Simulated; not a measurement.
# The cost of calculations on C4H5BFN

C4H5BFN (SMILES NC1=CC(F)=CB1) has 12 atoms, and is taken here as neutral and with spin multiplicity 1. A run at the r²SCAN-D4/def2-SVP level (123 basis functions) finished in 1.3 s, on 2 threads of an Intel Xeon 6975P-C (Granite Rapids). Every run below took under ten seconds.

Neighbour distances include: C–F 1.34 Å, C–N 1.35 Å, C–C 1.35 to 1.45 Å, B–C 1.51 to 1.63 Å. Single points, computed with an electronic-structure code. Each run used 2 threads of an Intel Xeon 6975P-C (Granite Rapids).
- r²SCAN-D4 (def2-SVP, 123 functions; no search from other starts): 1.3 s; energy −334.39949 hartree, HOMO–LUMO gap 1.54 eV
- HF (STO-3G, 40 functions): 0.16 s; energy −328.60295 hartree

No cost ratio is given, since the runs differ in settings.

The r²SCAN-D4/def2-SVP run was launched with `dft run input.yaml --threads 2 --pin off --max-ram 5220MiB --events-out events.jsonl --progress --plain --runs-dir runs`.

Each time is the wall time of a single run on a host shared with other jobs, which makes it rough. The times of the program are those of a development build of December 2026. Unless noted, its times include a search for a lower state from other starts. Results belong to these settings; their convergence is not shown here.
